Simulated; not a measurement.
# Timings for Cu16Al16CS32: PBEsol and HSE06

The system is a supercell of composition Cu16Al16CS32. A run at the HSE06 level (65 atoms, 1×1×1 shifted k mesh) needed 41 s, on one NVIDIA GB300 GPU and 8 threads of an Arm Neoverse V2. Every run below took under a minute.

Cell: 65 atoms, edges of 10.509, 10.509 and 10.460 Å, angles of 90°, 17.77 Å³ per atom. Single point with forces, populations and analysis of states, run with an electronic-structure code. Settings: plane waves to 420 eV with PAW; a 1×1×1 shifted k mesh; no spin polarisation; symmetry off. HSE06 took 41 s on one NVIDIA GB300 GPU and 8 threads of an Arm Neoverse V2. Result: gap 1.63 eV, largest force 0.751 eV/Å.

The forces show that the atoms are well away from equilibrium.

Starting cell: 65 atoms, edges of 10.509, 10.509 and 10.460 Å, angles of 90°, 17.77 Å³ per atom. Its atoms' positions may differ from those above. Relaxation of the atoms, run with an electronic-structure code. Further output: populations. Settings: plane waves to 420 eV with PAW; a 1×1×1 shifted k mesh; no spin polarisation; symmetry off. PBEsol took 20 s on one NVIDIA GB300 GPU and 8 threads of an Arm Neoverse V2. Result: gap 0.67 eV.

The HSE06 run was launched with `dft run in.yaml --threads 8 --pin off --max-ram 118750MiB --runs-dir r --events-out ev --progress --plain --backend cuda --devices 0,`.

Each time is the wall time of a single run on a host shared with other jobs, which makes it rough. Other jobs may have used the GPU too. The program was a development build of December 2026, and later builds may differ in speed. Gaps lie between the cell's highest filled and lowest empty level on the k mesh. The results hold for the settings shown, and need not be converged.
